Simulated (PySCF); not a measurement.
# Timings for CH4F4OSi: PBE, CCSD(T) and more

CH4F4OSi has 11 atoms, and is taken here as neutral and with spin multiplicity 1. A run at the CCSD(T)/def2-SVP level (122 basis functions) took 4.2 min in PySCF, on 2 threads of an Intel Xeon Platinum 8375C (Ice Lake). Every run below took under five minutes.

Neighbour distances include: Si–F 1.58 to 1.90 Å, Si–O 1.72 Å, C–O 1.42 Å, O–H 1.16 Å. The geometry comes from a search for a transition state. Single points, computed with PySCF 2.14.0. Settings: density fitting. Hardware for each run: 2 threads of an Intel Xeon Platinum 8375C (Ice Lake).

| Method | Basis | Energy (hartree) | Correlation energy (hartree) | HOMO–LUMO gap (eV) | Dipole (D) | Wall time | Notes |
| --- | --- | --- | --- | --- | --- | --- | --- |
| PBE-D4 | def2-TZVPP (284 functions) | −804.41980 | – | 8.13 | 4.63 | 28 s |  |
| SVWN5 | def2-TZVPP (284 functions) | −800.51483 | – | 8.02 | 4.73 | 23 s |  |
| r²SCAN-D4 | def2-TZVPP (284 functions) | −804.83728 | – | 9.12 | 4.74 | 47 s |  |
| B3LYP-D4 | def2-TZVPP (284 functions) | −805.11088 | – | 10.25 | 4.82 | 22 s |  |
| PBE0-D4 | def2-TZVPP (284 functions) | −804.45151 | – | 10.87 | 4.82 | 22 s |  |
| ωB97M-V | def2-TZVPP (284 functions) | −804.92562 | – | 14.87 | 4.83 | 2.0 min |  |
| B2PLYP | def2-TZVPP (284 functions) | −804.67079 | – | – | – | 26 s | 11 frozen orbitals |
| MP2 | def2-TZVPP (284 functions) | −803.77039 | −1.55338 | – | – | 7.5 s | 11 frozen orbitals |
| CCSD(T) | def2-SVP (122 functions) | −802.67420 | −1.23084 | – | – | 4.2 min | 11 frozen orbitals |

On like hardware and at like settings, ωB97M-V/def2-TZVPP took about 4.3 times as long as PBE-D4/def2-TZVPP, B2PLYP/def2-TZVPP about as long and MP2/def2-TZVPP about 0.27 times. A ratio under one can come from fewer iterations or a quieter host. No ratio to PBE-D4/def2-TZVPP is drawn for CCSD(T)/def2-SVP, since the runs differ in settings.

The CCSD(T)/def2-SVP run was launched with `python input.py`.

Times are wall-clock times, each measured once on a host shared with other jobs, which makes it rough. The results hold for the settings shown, and need not be converged.
